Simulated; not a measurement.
# How long does CCSDT(Q) take for GeSiCl?

GeSiCl has 3 atoms, and is taken here as neutral and with spin multiplicity 4, which need not be its ground state. A run at the CCSDT(Q)/cc-pVDZ level (63 basis functions) finished in 67 s, on 1 thread of an Arm Neoverse V2. Every run below took under five minutes.

Neighbour distances: Ge–Si 2.39 Å, Si–Cl 2.08 Å. Single points, run with an electronic-structure code. Each one ran with 1 thread of an Arm Neoverse V2.

| Method | Basis | Energy (hartree) | Correlation energy (hartree) | Wall time | Notes |
| --- | --- | --- | --- | --- | --- |
| BLYP | cc-pVDZ (63 functions) | −2826.68894 | – | 4.2 s | unrestricted |
| PBE | cc-pVDZ (63 functions) | −2825.98495 | – | 4.3 s | unrestricted |
| r²SCAN | cc-pVDZ (63 functions) | −2826.56098 | – | 12 s | unrestricted |
| HF | cc-pVDZ (63 functions) | −2823.75208 | – | 3.3 s | unrestricted |
| B3LYP | cc-pVDZ (63 functions) | −2826.70431 | – | 3.2 s | unrestricted |
| PBE0 | cc-pVDZ (63 functions) | −2826.09645 | – | 3.4 s | unrestricted |
| ωB97M-V | cc-pVDZ (63 functions) | −2826.47340 | – | 17 s | unrestricted |
| B2PLYP | cc-pVDZ (63 functions) | −2825.93810 | – | 5.5 s | 24 frozen orbitals; unrestricted |
| MP2 | STO-3G (36 functions) | −2791.90586 | −0.04515 | 3.6 s | 24 frozen orbitals; restricted open-shell |
| RPA@PBE | cc-pVDZ (63 functions) | −2824.17950 | −0.46183 | 7.5 s | 24 frozen orbitals; unrestricted |
| SC-NEVPT2(7,7) | cc-pVDZ (63 functions) | −2824.01697 | – | 9.0 s | frozen core; restricted open-shell |
| CCSD(T) | cc-pVDZ (63 functions) | −2824.05780 | −0.30572 | 18 s | 24 frozen orbitals; unrestricted |
| CCSDT(Q) | cc-pVDZ (63 functions) | −2824.06049 | −0.30841 | 67 s | 24 frozen orbitals; unrestricted |

No ratio to PBE/cc-pVDZ is drawn for the higher levels, because of different settings or searches for a lower state. CCSDT(Q)/cc-pVDZ lies 2.69 millihartree below CCSD(T)/cc-pVDZ.

The CCSDT(Q)/cc-pVDZ run was launched with `dft run in.yaml --threads 1 --pin off --events-out ev --progress --plain --max-ram 2393MiB`.

Each time is the wall time of a single run on a shared host, where other jobs can slow it. The program was a development build of December 2026, and later builds may differ in speed. Unless noted, its times include a search for a lower state from other starts. Results belong to these settings; their convergence is not shown here.
